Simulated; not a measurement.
# C3H5FGe at 4 levels of theory: results, times and hardware

C3H5FGe (SMILES [F][Ge]12[CH2][CH]1[CH2]2) has 10 atoms, and is taken here as neutral and with spin multiplicity 1. A run at the CCSD(T)/def2-SVP level (113 basis functions) finished in 49 s, on 2 threads of an AMD EPYC (Zen 3). Every run below took under a minute.

Neighbour distances: Ge–F 1.80 Å, Ge–C 2.26 to 2.28 Å, C–C 1.42 Å, C–H 1.10 Å. Single points, run with an electronic-structure code. Each one ran with 2 threads of an AMD EPYC (Zen 3).
- PBE0 (def2-TZVPD, 250 functions; also forces): 35 s; energy −2293.77197 hartree, HOMO–LUMO gap 6.26 eV, dipole 2.48 D
- MP2 (def2-TZVPP, 242 functions; 13 frozen orbitals): 25 s; energy −2292.40005 hartree, correlation energy −0.99703 hartree
- CCSD(T) (def2-SVP, 113 functions; 13 frozen orbitals): 49 s; energy −2291.75239 hartree, correlation energy −0.87495 hartree

No ratio to PBE0/def2-TZVPD is drawn for MP2/def2-TZVPP or CCSD(T)/def2-SVP, since the runs differ in settings.

Another geometry was used too. Neighbour distances: Ge–F 1.84 Å, Ge–C 2.25 to 2.31 Å, C–C 1.40 Å, C–H 1.08 Å. Single point, run with an electronic-structure code. Settings: def2-SVP (113 functions); no search from other starts. r²SCAN-D4 took 6.6 s on 2 threads of an AMD EPYC (Zen 3). Result: energy −2293.63196 hartree.

The CCSD(T)/def2-SVP run was launched with `dft run input.yaml --threads 2 --pin off --max-ram 4350MiB --events-out events.jsonl --progress --plain --runs-dir runs`.

Each time is the wall time of a single run on a host shared with other jobs, which makes it rough. The times of the program are those of a development build of December 2026. Unless noted, its times include a search for a lower state from other starts. Results belong to these settings; their convergence is not shown here.
